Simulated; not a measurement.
# How long does CCSD(T) take for Al2SiH6?

Al2SiH6 has 9 atoms, and is taken here as neutral and with spin multiplicity 1. A run at the CCSD(T)/def2-TZVPP level (210 basis functions) took 39 s, on 2 threads of an Arm Neoverse V1. Every run below took under a minute.

Neighbour distances: Al–Si 2.29 to 2.42 Å, Si–H 1.52 Å, Al–H 1.59 to 1.60 Å, H–H 0.76 Å. No bond of normal length joins Al2SiH4 and H2, which come within 2.31 Å. Single points, computed with an electronic-structure code. Settings: def2-TZVPP (210 functions). Each one ran with 2 threads of an Arm Neoverse V1.

| Method | Energy (hartree) | Correlation energy (hartree) | HOMO–LUMO gap (eV) | Wall time | Notes |
| --- | --- | --- | --- | --- | --- |
| PBE-D4 | −777.46402 | – | – | 2.7 s |  |
| r²SCAN-D4 | −777.80376 | – | – | 5.5 s |  |
| B3LYP-D4 | −777.97318 | – | – | 3.0 s |  |
| PBE0-D4 | −777.53729 | – | 4.01 | 3.6 s |  |
| ωB97M-V | −777.80577 | – | – | 12 s |  |
| CCSD(T) | −776.55750 | −0.38486 | – | 39 s | 15 frozen orbitals |

With matching settings and hardware, r²SCAN-D4 took about 2.1 times as long as PBE-D4, ωB97M-V about 4.5 times and CCSD(T) about 14 times.

The CCSD(T) run was launched with `dft run in.yaml --threads 2 --pin off --events-out ev --progress --plain --max-ram 4352MiB`.

Each time is the wall time of a single run on a host shared with other jobs, which makes it rough. The times of the program are those of a development build of December 2026. Unless noted, its times include a search for a lower state from other starts. Results belong to these settings; their convergence is not shown here.
